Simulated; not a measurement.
# How long does r²SCAN take for Ni8AlSi6?

The system is a supercell of composition Ni8AlSi6. A run at the r²SCAN level (15 atoms, 4×4×4 k mesh) needed 47 s, on 4 threads of an Intel Xeon 6975P-C (Granite Rapids).

Cell: 15 atoms, edges of 6.549, 7.600 and 6.160 Å, angles of 55.7°, 73.4° and 51°, 13.03 Å³ per atom. Single points with forces, computed with an electronic-structure code. Settings: a 4×4×4 k mesh; no spin polarisation. Each run used 4 threads of an Intel Xeon 6975P-C (Granite Rapids).
- LDA (plane waves to 420 eV with PAW): 12 s; no gap, largest force 0.303 eV/Å
- PBEsol (plane waves to 420 eV with PAW): 14 s; no gap, largest force 0.126 eV/Å
- r²SCAN (plane waves to 500 eV with PAW): 47 s; no gap, largest force 0.282 eV/Å

No ratio to LDA is drawn for r²SCAN, since the runs differ in settings.

The r²SCAN run was launched with `dft run input.yaml --threads 4 --pin off --max-ram 9420MiB --backend cpu --events-out ev --progress --plain --runs-dir out`.

Times are wall-clock times, each measured once on a host shared with other jobs, which makes it rough. The program was a development build of December 2026, and later builds may differ in speed. Results belong to these settings; their convergence is not shown here.
